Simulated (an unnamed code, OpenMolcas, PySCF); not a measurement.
# C3H9P at 19 levels of theory: results, times and hardware

C3H9P (SMILES CP(C)C) has 13 atoms, and is taken here as neutral and with spin multiplicity 1. A run at the CCSD(T)/def2-TZVPP level (261 basis functions) needed 2.1 min in the unnamed code, on 4 threads of an Arm Neoverse V1.

Neighbour distances: C–P 1.84 Å, C–H 1.09 Å. Single points, run with the unnamed code. Each one ran with 4 threads of an Arm Neoverse V1.

| Method | Basis | Energy (hartree) | Correlation energy (hartree) | HOMO–LUMO gap (eV) | Dipole (D) | Wall time | Notes |
| --- | --- | --- | --- | --- | --- | --- | --- |
| BLYP-D4 | def2-TZVPP (261 functions) | −461.09068 | – | 5.48 | – | 1.9 s |  |
| revPBE-D4 | def2-TZVPP (261 functions) | −461.08163 | – | 5.65 | – | 1.9 s |  |
| B97M-V | def2-TZVPP (261 functions) | −461.07293 | – | 6.00 | – | 7.5 s |  |
| r²SCAN-D4 | def2-TZVPP (261 functions) | −461.05291 | – | 6.36 | 1.29 | 4.4 s | also forces |
| HSE06-D4 | def2-TZVPP (261 functions) | −460.86645 | – | 6.72 | – | 3.0 s |  |
| PBE0-D4 | def2-TZVPP (261 functions) | −460.88212 | – | 7.49 | – | 2.7 s |  |
| ωB97X-V | def2-TZVPP (261 functions) | −461.06845 | – | 11.62 | – | 7.0 s |  |
| B2PLYP | def2-TZVPP (261 functions) | −460.90899 | – | – | – | 5.5 s | 8 frozen orbitals |
| MP2 | def2-QZVPP (511 functions) | −460.40491 | −0.74226 | – | – | 24 s | 8 frozen orbitals |
| RPA@PBE | def2-TZVPP (261 functions) | −460.81020 | −1.20638 | – | – | 5.0 s | 8 frozen orbitals |
| CCSD(T) | def2-TZVPP (261 functions) | −460.42777 | −0.78108 | – | – | 2.1 min | 8 frozen orbitals |

On like hardware and at like settings, B2PLYP/def2-TZVPP took about 2.8 times as long as BLYP-D4/def2-TZVPP, RPA@PBE/def2-TZVPP about 2.6 times and CCSD(T)/def2-TZVPP about 63 times. No ratio to BLYP-D4/def2-TZVPP is drawn for r²SCAN-D4/def2-TZVPP or MP2/def2-QZVPP, since the runs differ in settings.

Another geometry was used too. Neighbour distances: C–P 1.85 Å, C–H 1.09 Å. Single points, computed with PySCF 2.14.0.

| Method | Basis | Energy (hartree) | Correlation energy (hartree) | HOMO–LUMO gap (eV) | Dipole (D) | Hardware | Notes |
| --- | --- | --- | --- | --- | --- | --- | --- |
| PBE | 6-31G* (78 functions) | −460.72697 | – | 6.15 | 1.43 | 1 thread, Intel Xeon at 2.7 GHz |  |
| r²SCAN | 6-31G* (78 functions) | −460.96059 | – | 6.66 | 1.44 | 1 thread, Intel Xeon at 2.7 GHz |  |
| B3LYP | 6-31G* (78 functions) | −461.09277 | – | 7.81 | 1.34 | 1 thread, Intel Xeon at 2.7 GHz |  |
| B2PLYP | 6-31G* (78 functions) | −460.76132 | – | – | – | 1 thread, Intel Xeon at 2.7 GHz | 8 frozen orbitals |
| G₀W₀@PBE | ma-def2-SVP (94 functions) | – | – | 9.61 | – | 1 thread, Intel Xeon at 2.5 GHz (Skylake/Cascade Lake) |  |
| CCSD(T) | 6-31G* (78 functions) | −460.13643 | −0.57231 | – | – | 1 thread, Intel Xeon at 2.7 GHz | 8 frozen orbitals |

The GW gap is that between quasiparticle levels.

Neighbour distances: C–P 1.84 Å, C–H 1.09 Å. Single points, run with OpenMolcas 26.06. Settings: 6-31G* (78 functions). Hardware for each run: 1 thread of an Arm Neoverse V1.

| Method | Energy (hartree) | Correlation energy (hartree) | HOMO–LUMO gap (eV) | Dipole (D) | Notes |
| --- | --- | --- | --- | --- | --- |
| PBE | −460.72733 | – | 6.15 | 1.46 | also forces |
| r²SCAN | −460.96085 | – | 6.66 | 1.47 | also forces |
| HF | −459.56450 | – | 14.40 | 1.34 | also forces |
| PBE0 | −460.79083 | – | 8.24 | 1.45 | also forces |
| B2PLYP | −460.76157 | – | – | – | 8 frozen orbitals |
| MP2 | −460.06224 | −0.49774 | – | – | 8 frozen orbitals |
| CCSD(T) | −460.13682 | −0.57231 | – | – | 8 frozen orbitals |

MP2 gives 87 % of the correlation energy of CCSD(T).

Neighbour distances at the start: C–P 1.87 Å, C–H 1.11 Å. Geometry optimisations, run with the unnamed code.

| Method | Basis | Energy (hartree) | Dipole (D) | Wall time | Hardware |
| --- | --- | --- | --- | --- | --- |
| PBE-D4 | def2-SVP (105 functions) | −460.56906 | 1.15 | 6.4 s | 4 threads, Intel Xeon at 2.5 GHz (Skylake/Cascade Lake) |
| r²SCAN-D4 | def2-TZVPP (261 functions) | −461.05294 | 1.29 | 28 s | 4 threads, Intel Xeon Platinum 8375C (Ice Lake) |
| B3LYP-D4 | def2-TZVPP (261 functions) | −461.19941 | 1.18 | 41 s | 4 threads, Intel Xeon Platinum 8375C (Ice Lake) |

No ratio to PBE-D4/def2-SVP is drawn for r²SCAN-D4/def2-TZVPP or B3LYP-D4/def2-TZVPP, since the runs differ in hardware and settings.

The CCSD(T)/def2-TZVPP run was launched with `dft run in.yaml --threads 4 --pin off --events-out ev --progress --plain --max-ram 10444MiB`.

Each time is the wall time of a single run on a shared host, where other jobs can slow it. The times of the unnamed code are those of a development build of December 2026. Unless noted, its times include a search for a lower state from other starts. The results hold for the settings shown, and need not be converged.
